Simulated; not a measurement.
# How long does CCSD(T) take for CH4CuS?

CH4CuS has 7 atoms, and is taken here with a charge of +1 and with spin multiplicity 1. A run at the CCSD(T)/def2-TZVPPD level (223 basis functions) took 19 s, on 4 threads of an Intel Xeon 6975P-C (Granite Rapids). Every run below took under a minute.

Neighbour distances: Cu–S 2.21 Å, C–S 1.82 Å, S–H 1.35 Å, C–H 1.09 Å. Single points, computed with an electronic-structure code. Hardware for each run: 4 threads of an Intel Xeon 6975P-C (Granite Rapids).

| Method | Basis | Energy (hartree) | Correlation energy (hartree) | HOMO–LUMO gap (eV) | Wall time | Notes |
| --- | --- | --- | --- | --- | --- | --- |
| BLYP-D4 | def2-TZVPPD (223 functions) | −2079.09687 | – | – | 1.3 s |  |
| PBE-D4 | def2-TZVPPD (223 functions) | −2078.54736 | – | – | 1.3 s |  |
| B97M-V | def2-TZVPPD (223 functions) | −2078.57200 | – | – | 3.5 s |  |
| r²SCAN-D4 | def2-TZVPPD (223 functions) | −2078.94769 | – | – | 2.1 s |  |
| HF | STO-3G (36 functions) | −2053.04724 | – | – | 0.75 s |  |
| B3LYP-D4 | def2-TZVPPD (223 functions) | −2079.09556 | – | – | 1.7 s |  |
| HSE06-D4 | def2-TZVPPD (223 functions) | −2078.57607 | – | – | 1.6 s |  |
| PBE0-D4 | def2-TZVPPD (223 functions) | −2078.58891 | – | 5.47 | 1.8 s |  |
| B2PLYP | def2-TZVPPD (223 functions) | −2078.57364 | – | – | 3.4 s | 15 frozen orbitals |
| MP2 | def2-QZVPPD (374 functions) | −2077.44037 | −0.89762 | – | 8.5 s | 15 frozen orbitals |
| CCSD(T) | def2-TZVPPD (223 functions) | −2077.33502 | −0.84552 | – | 19 s | 15 frozen orbitals |

On like hardware and at like settings, HSE06-D4/def2-TZVPPD took about 1.3 times as long as BLYP-D4/def2-TZVPPD, B2PLYP/def2-TZVPPD about 2.6 times and CCSD(T)/def2-TZVPPD about 15 times. No ratio to BLYP-D4/def2-TZVPPD is drawn for PBE0-D4/def2-TZVPPD or MP2/def2-QZVPPD, because of different settings or possibly different loads on the hosts.

The CCSD(T)/def2-TZVPPD run was launched with `dft run in.yaml --threads 4 --pin off --events-out ev --progress --plain --max-ram 9574MiB`.

Each time is the wall time of a single run on a shared host, where other jobs can slow it. The program was a development build of December 2026, and later builds may differ in speed. Unless noted, its times include a search for a lower state from other starts. Results belong to these settings; their convergence is not shown here.
